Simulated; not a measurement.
# What HF and r²SCAN cost for GeSiH2F

GeSiH2F (SMILES [F][GeH]=[SiH]) has 5 atoms, and is taken here as neutral and with spin multiplicity 2. A run at the r²SCAN-D4/def2-SVP level (74 basis functions) took 2.2 s, on 1 thread of an Intel Xeon 6975P-C (Granite Rapids). Every run below took under ten seconds.

Neighbour distances: Ge–Si 2.47 Å, Ge–F 1.92 Å, Ge–H 1.67 Å, Si–H 1.50 Å. Single points, run with an electronic-structure code. Settings: unrestricted. Hardware for each run: 1 thread of an Intel Xeon 6975P-C (Granite Rapids).
- r²SCAN-D4 (def2-SVP, 74 functions; no search from other starts): 2.2 s; energy −2466.95886 hartree
- HF (STO-3G, 34 functions): 0.54 s; energy −2436.40521 hartree

No cost ratio is given, since the runs differ in settings.

The r²SCAN-D4/def2-SVP run was launched with `dft run input.yaml --threads 1 --pin off --max-ram 2610MiB --events-out events.jsonl --progress --plain --runs-dir runs`.

Times are wall-clock times, each measured once on a shared host, where other jobs can slow it. The times of the program are those of a development build of December 2026. Unless noted, its times include a search for a lower state from other starts. The results hold for the settings shown, and need not be converged.
